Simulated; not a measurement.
# Sr7CaTi8O24 at 2 levels of theory: results, times and hardware

The system is a periodic cell of composition Sr7CaTi8O24. A run at the HSE06 level (40 atoms, 1×1×1 k mesh) needed 48 s, on 7 threads of an Arm Neoverse V2. Every run below took under a minute.

Starting cell: 40 atoms, edges of 7.771 Å, angles of 90°, 11.73 Å³ per atom. Relaxation of the atoms and part of the cell, computed with an electronic-structure code. Further output: populations. Settings: plane waves to 420 eV with PAW; a 1×1×1 shifted k mesh; no spin polarisation; symmetry off. PBEsol took 54 s on 7 threads of an Arm Neoverse V2. Result: relaxed volume 11.73 Å³/atom, gap 2.98 eV.

Another cell: 40 atoms, edges of 7.770 Å, angles of 90°, 11.73 Å³ per atom. Single point with forces, populations and analysis of states, run with an electronic-structure code. Settings: plane waves to 420 eV with PAW; a 1×1×1 k mesh; no spin polarisation. HSE06 took 48 s on 7 threads of an Arm Neoverse V2. Result: gap 3.55 eV, largest force 2.149 eV/Å.

The forces show that the atoms are well away from equilibrium.

The HSE06 run was launched with `dft run in.yaml --threads 7 --pin off --max-ram 13300MiB --runs-dir r --events-out ev --progress --plain`.

Times are wall-clock times, each measured once on a shared host, where other jobs can slow it. The program was a development build of December 2026, and later builds may differ in speed. Gaps are read on the k mesh, which can miss the band edges. The 1×1×1 mesh is coarse, and a denser one would cost more. The results hold for the settings shown, and need not be converged.
